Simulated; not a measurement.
# What PBE and CCSDTQ cost for CuH2

CuH2 has 3 atoms, and is taken here with a charge of +1 and with spin multiplicity 3, which need not be its ground state. A run at the CCSDTQ/def2-SVP level (41 basis functions) needed 1.7 min, on one NVIDIA H100 GPU and 2 threads of an AMD EPYC 7R13 (Zen 3). Every run below took under five minutes.

Neighbour distances: Cu–H 1.53 Å. Single points, computed with an electronic-structure code. Settings: def2-SVP (41 functions).

| Method | Energy (hartree) | Correlation energy (hartree) | Wall time | Hardware | Notes |
| --- | --- | --- | --- | --- | --- |
| PBE | −1640.76317 | – | 2.4 s | 1 thread, AMD EPYC 7R13 (Zen 3) | unrestricted |
| r²SCAN | −1641.00705 | – | 1.9 s | 1 thread, AMD EPYC 7R13 (Zen 3) | unrestricted |
| HF | −1639.44808 | – | 1.4 s | 1 thread, AMD EPYC 7R13 (Zen 3) | unrestricted |
| B3LYP | −1641.06890 | – | 1.2 s | 1 thread, AMD EPYC 7R13 (Zen 3) | unrestricted |
| PBE0 | −1640.77327 | – | 1.2 s | 1 thread, AMD EPYC 7R13 (Zen 3) | unrestricted |
| ωB97M-V | −1640.91197 | – | 4.0 s | 1 thread, AMD EPYC 7R13 (Zen 3) | unrestricted |
| B2PLYP | −1640.67998 | – | 1.4 s | 1 thread, AMD EPYC 7R13 (Zen 3) | 9 frozen orbitals; unrestricted |
| RPA@PBE | −1639.83141 | −0.40159 | 3.1 s | 1 thread, AMD EPYC 7R13 (Zen 3) | 9 frozen orbitals; unrestricted |
| CCSD(T) | −1639.73382 | −0.28575 | 7.0 s | 1 thread, AMD EPYC 7R13 (Zen 3) | 9 frozen orbitals; unrestricted |
| CCSDT(Q) | −1639.73200 | −0.28392 | 18 s | 1 thread, AMD EPYC 7R13 (Zen 3) | 9 frozen orbitals; unrestricted |
| CCSDTQ | −1639.73256 | −0.29055 | 1.7 min | 1 × NVIDIA H100 + 2 threads, AMD EPYC 7R13 (Zen 3) | 9 frozen orbitals; restricted open-shell |

No ratio to PBE is drawn for the higher levels, because of different hardware or settings or searches for a lower state. CCSDT(Q) lies 1.82 millihartree above CCSD(T). The T1 diagnostic reaches 0.048, so coupled cluster is less dependable here than usual.

The CCSDTQ run was launched with `dft run in.yaml --threads 2 --pin off --events-out ev --progress --plain --max-ram 24576MiB --backend cuda --devices 0, --max-vram 18GiB`.

Each time is the wall time of a single run on a host shared with other jobs, which makes it rough. Other jobs may have used the GPU too. The program was a development build of December 2026, and later builds may differ in speed. Unless noted, its times include a search for a lower state from other starts. The results hold for the settings shown, and need not be converged.
